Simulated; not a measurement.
# How long does r²SCANh take for C3H9ClOSi?

C3H9ClOSi (SMILES COC([SiH3])CCl) has 15 atoms, and is taken here as neutral and with spin multiplicity 1. A geometry optimisation at the r²SCANh/STO-3G level (47 basis functions) needed 3.4 min, on 1 thread of an Intel Xeon at 2.5 GHz (Skylake/Cascade Lake).

Neighbour distances at the start include: C–Cl 1.81 Å, Si–C 1.95 Å, C–O 1.37 to 1.44 Å, C–C 1.56 Å. Geometry optimisations, computed with an electronic-structure code. Settings: STO-3G (47 functions).

| Method | Energy (hartree) | Dipole (D) | Wall time | Hardware |
| --- | --- | --- | --- | --- |
| PBE-D4 | −933.22000 | 3.09 | 41 s | 1 thread, Arm Neoverse V1 |
| r²SCANh | −933.70814 | 3.26 | 3.4 min | 1 thread, Intel Xeon at 2.5 GHz (Skylake/Cascade Lake) |

No cost ratio is given, since the runs differ in hardware and settings.

The r²SCANh run was launched with `dft run input.yaml --threads 1 --pin off --max-ram 2048MiB --backend cpu --events-out ev --progress --plain --runs-dir out`.

Times are wall-clock times, each measured once on a shared host, where other jobs can slow it. The times of the program are those of a development build of December 2026. Unless noted, its times include a search for a lower state from other starts. The results hold for the settings shown, and need not be converged.
